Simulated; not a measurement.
The cost of calculations on WH4O5

WH4O5 has 10 atoms, and is taken here as neutral and with spin multiplicity 3, which need not be its ground state. A run at the CCSD(T)/def2-SVP level (122 basis functions) finished in 4.9 min, on 2 threads of an Arm Neoverse V1.

Neighbour distances: W–O 1.70 to 2.08 Å, O–H 0.96 to 0.97 Å. Single points, run with an electronic-structure code. Settings: unrestricted; core potential. Hardware for each run: 2 threads of an Arm Neoverse V1.

Method   Basis                       Energy (hartree)  Correlation energy (hartree)  Wall time  Notes
MP2      def2-TZVPP (267 functions)  −444.94896        −1.65899                      32 s       5 frozen orbitals
CCSD(T)  def2-SVP (122 functions)    −444.08336        −1.30795                      4.9 min    5 frozen orbitals

No ratio is drawn from the two times, since the runs differ in settings.

Another geometry was used too. Neighbour distances: W–O 1.69 to 1.93 Å, O–H 0.96 to 0.97 Å. Single point, run with an electronic-structure code. Settings: def2-SVPD (182 functions); unrestricted; core potential. PBE0 took 47 s on 2 threads of an Arm Neoverse V1. Result: energy −444.99672 hartree.

The CCSD(T)/def2-SVP run was launched with:
    dft run input.yaml --threads 2 --pin off --max-ram 5220MiB --events-out events.jsonl --progress --plain --runs-dir runs

Each time is the wall time of a single run on a host shared with other jobs, which makes it rough. The times of the program are those of a development build of December 2026. Unless noted, its times include a search for a lower state from other starts. The results hold for the settings shown, and need not be converged.
